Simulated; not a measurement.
# What PBE and RPA@PBE cost for Li2H

Li2H has 3 atoms, and is taken here with a charge of +1 and with spin multiplicity 3, which need not be its ground state. A run at the RPA@PBE/def2-TZVP level (34 basis functions) finished in 0.30 s, on 4 threads of an AMD EPYC 7B13 (Zen 3), building on an earlier run. Every run below took under ten seconds.

No bond of normal length joins Li, Li and H, which come within 6.03 Å. Single points, run with an electronic-structure code. Settings: unrestricted; no search from other starts. Each run used 4 threads of an AMD EPYC 7B13 (Zen 3).

| Method | Basis | Energy (hartree) | Correlation energy (hartree) | Wall time | Notes |
| --- | --- | --- | --- | --- | --- |
| LDA | def2-TZVP (34 functions) | −14.99281 | – | 0.15 s | started from an earlier run |
| PBE-D4 | def2-TZVP (34 functions) | −15.24906 | – | 0.20 s | started from an earlier run |
| r²SCAN-D4 | def2-TZVP (34 functions) | −15.28525 | – | 0.45 s | started from an earlier run |
| HF | STO-3G (11 functions) | −14.91772 | – | 0.10 s |  |
| B3LYP-D4 | def2-TZVP (34 functions) | −15.30752 | – | 0.25 s | started from an earlier run |
| BHLYP-D4 | def2-TZVP (34 functions) | −15.28098 | – | 0.20 s | started from an earlier run |
| ωB97M-V | def2-TZVP (34 functions) | −15.25336 | – | 0.55 s | started from an earlier run |
| B2PLYP | def2-TZVP (34 functions) | −15.27026 | – | 0.25 s | no frozen orbitals; started from an earlier run |
| MP2 | def2-TZVP (34 functions) | −15.23000 | −0.06085 | 0.15 s | no frozen orbitals; started from an earlier run |
| RPA@PBE | def2-TZVP (34 functions) | −15.37116 | −0.20870 | 0.30 s | no frozen orbitals; started from an earlier run |

No ratio to PBE-D4/def2-TZVP is drawn for the higher levels, because of a start from an earlier run.

The RPA@PBE/def2-TZVP run was launched with `dft run in.yaml --threads 4 --pin off --events-out ev --progress --plain --max-ram 3916MiB`.

Times are wall-clock times, each measured once on a host shared with other jobs, which makes it rough. The program was a development build of December 2026, and later builds may differ in speed. The results hold for the settings shown, and need not be converged.
